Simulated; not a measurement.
# Timings for Al36N: LDA, r²SCAN and more

The system is a supercell of composition Al36N. A run at the r²SCAN level (37 atoms, 2×2×2 k mesh) took 23 s, on 4 threads of an Intel Xeon Platinum 8259CL (Cascade Lake).

Cell: 37 atoms, edges of 8.568, 8.568 and 11.424 Å, angles of 60°, 16.03 Å³ per atom. Single points with forces, computed with an electronic-structure code. Settings: a 2×2×2 k mesh; no spin polarisation. Each run used 4 threads of an Intel Xeon Platinum 8259CL (Cascade Lake).
- LDA (plane waves to 420 eV with PAW (an earlier set)): 11 s; no gap, largest force 0.184 eV/Å
- PBEsol (plane waves to 420 eV with PAW (an earlier set)): 12 s; no gap, largest force 0.059 eV/Å
- r²SCAN (plane waves to 500 eV with PAW (an earlier set)): 23 s; no gap, largest force 0.266 eV/Å

No ratio to LDA is drawn for r²SCAN, since the runs differ in settings.

The r²SCAN run was launched with `dft run input.yaml --threads 4 --pin off --max-ram 9420MiB --backend cpu --events-out ev --progress --plain --runs-dir out`.

Times are wall-clock times, each measured once on a host shared with other jobs, which makes it rough. The times of the program are those of a development build of December 2026. The 2×2×2 mesh is coarse, and a denser one would cost more. Results belong to these settings; their convergence is not shown here.
